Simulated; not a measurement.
# CuCd5S4I4: results and run times by method

CuCd5S4I4 has 14 atoms, and is taken here with a charge of +1 and with spin multiplicity 3, which need not be its ground state. A run at the PBE-QIDH/def2-TZVP level (593 basis functions) needed 36 s, on one NVIDIA H100 GPU and 2 threads of an AMD EPYC 7R13 (Zen 3), building on an earlier run. Every run below took under a minute.

Neighbour distances include: Cd–I 2.70 to 2.97 Å, Cd–Cd 3.15 to 3.54 Å, Cu–I 2.63 Å, Cu–Cd 2.83 to 3.31 Å. Single points, computed with an electronic-structure code. Settings: def2-TZVP (593 functions); unrestricted; no search from other starts; density fitting; core potential. Each one ran with one NVIDIA H100 GPU and 2 threads of an AMD EPYC 7R13 (Zen 3).

| Method | Energy (hartree) | Wall time | Notes |
| --- | --- | --- | --- |
| PBE-D4 | −5262.40176 | 18 s | started from an earlier run |
| PBE0-D4 | −5262.55487 | 28 s |  |
| PBE-QIDH | −5260.65161 | 36 s | 45 frozen orbitals; started from an earlier run |

No ratio to PBE-D4 is drawn for PBE0-D4 or PBE-QIDH, because of different settings or a start from an earlier run.

The PBE-QIDH run was launched with `dft run in.yaml --threads 2 --pin off --events-out ev --progress --plain --max-ram 32768MiB --backend cuda --devices 0, --max-vram 18GiB`.

Each time is the wall time of a single run on a host shared with other jobs, which makes it rough. Other jobs may have used the GPU too. The times of the program are those of a development build of December 2026. Results belong to these settings; their convergence is not shown here.
